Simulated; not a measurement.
# Timings for C4H6F2SeSi: r²SCAN, CCSD(T) and more

C4H6F2SeSi (SMILES FC1=C[Se]C[SiH](F)C1) has 14 atoms, and is taken here as neutral and with spin multiplicity 1. A run at the CCSD(T)/def2-SVP level (164 basis functions) took 80 s, on 4 threads of an Arm Neoverse V2. Every run below took under five minutes.

Neighbour distances include: C–Se 1.91 to 1.98 Å, Si–F 1.64 Å, Si–C 1.87 to 1.89 Å, C–F 1.35 Å. Single points, run with an electronic-structure code. Hardware for each run: 4 threads of an Arm Neoverse V2.
- MP2 (def2-TZVPP, 360 functions; 20 frozen orbitals): 15 s; energy −3044.36810 hartree, correlation energy −1.53722 hartree
- CCSD(T) (def2-SVP, 164 functions; 20 frozen orbitals): 80 s; energy −3043.31428 hartree, correlation energy −1.31674 hartree

No ratio is drawn from the two times, since the runs differ in settings.

Another geometry was used too. Neighbour distances include: C–Se 1.90 to 1.98 Å, Si–F 1.62 Å, Si–C 1.90 to 1.91 Å, C–F 1.36 Å. Single point, run with an electronic-structure code. Settings: def2-SVP (164 functions); no search from other starts. r²SCAN-D4 took 2.9 s on 4 threads of an Arm Neoverse V2. Result: energy −3045.95826 hartree.

The CCSD(T)/def2-SVP run was launched with `dft run input.yaml --threads 4 --pin off --max-ram 7830MiB --events-out events.jsonl --progress --plain --runs-dir runs`.

Times are wall-clock times, each measured once on a shared host, where other jobs can slow it. The program was a development build of December 2026, and later builds may differ in speed. Unless noted, its times include a search for a lower state from other starts. The results hold for the settings shown, and need not be converged.
